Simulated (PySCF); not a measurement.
# The cost of calculations on C4H10GeO

C4H10GeO (SMILES CO[CH]1C[CH2][GeH2]1) has 16 atoms, and is taken here as neutral and with spin multiplicity 1. An NMR calculation at the PBE0/pcSseg-1 level (176 basis functions) needed 21 s in PySCF, on 1 thread of an Arm Neoverse V2.

Neighbour distances include: Ge–C 1.99 to 2.03 Å, C–O 1.40 to 1.41 Å, C–C 1.54 Å, Ge–H 1.51 to 1.52 Å. NMR calculations, computed with PySCF 2.14.0 (with in-house routines). Settings: density fitting. Hardware for each run: 1 thread of an Arm Neoverse V2.
- PBE0 (pcSseg-1, 176 functions): 21 s; mean C shielding 135.5 ppm, mean H shielding 28.40 ppm, HOMO–LUMO gap 7.07 eV
- WP04 (6-31G, 92 functions): 9.4 s; mean C shielding 138.9 ppm, mean H shielding 30.08 ppm, HOMO–LUMO gap 6.35 eV

No ratio is drawn from the two times, since the runs differ in settings.

Each time is the wall time of a single run on a host shared with other jobs, which makes it rough. Results belong to these settings; their convergence is not shown here.
